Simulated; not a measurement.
# AlBSiH3O: results and run times by method

AlBSiH3O has 7 atoms, and is taken here with a charge of +1 and with spin multiplicity 1. A run at the CCSD(T)/def2-TZVPP level (188 basis functions) finished in 36 s, on 2 threads of an Arm Neoverse V1. Every run below took under a minute.

Neighbour distances include: Si–O 1.70 Å, Al–O 1.61 Å, B–Si 1.88 Å, Si–H 1.48 Å. Single points, run with an electronic-structure code. Settings: def2-TZVPP (188 functions). Each one ran with 2 threads of an Arm Neoverse V1.

| Method | Energy (hartree) | Correlation energy (hartree) | HOMO–LUMO gap (eV) | Wall time | Notes |
| --- | --- | --- | --- | --- | --- |
| PBE-D4 | −633.11718 | – | – | 2.6 s |  |
| r²SCAN-D4 | −633.41214 | – | – | 4.7 s |  |
| B3LYP-D4 | −633.58307 | – | – | 2.7 s |  |
| PBE0-D4 | −633.16625 | – | 2.13 | 2.6 s |  |
| ωB97M-V | −633.45029 | – | – | 11 s |  |
| CCSD(T) | −632.44478 | −0.54380 | – | 36 s | 12 frozen orbitals |

With matching settings and hardware, r²SCAN-D4 took about 1.8 times as long as PBE-D4, ωB97M-V about 4.3 times and CCSD(T) about 14 times.

The CCSD(T) run was launched with `dft run in.yaml --threads 2 --pin off --events-out ev --progress --plain --max-ram 4352MiB`.

Times are wall-clock times, each measured once on a host shared with other jobs, which makes it rough. The program was a development build of December 2026, and later builds may differ in speed. Unless noted, its times include a search for a lower state from other starts. Results belong to these settings; their convergence is not shown here.
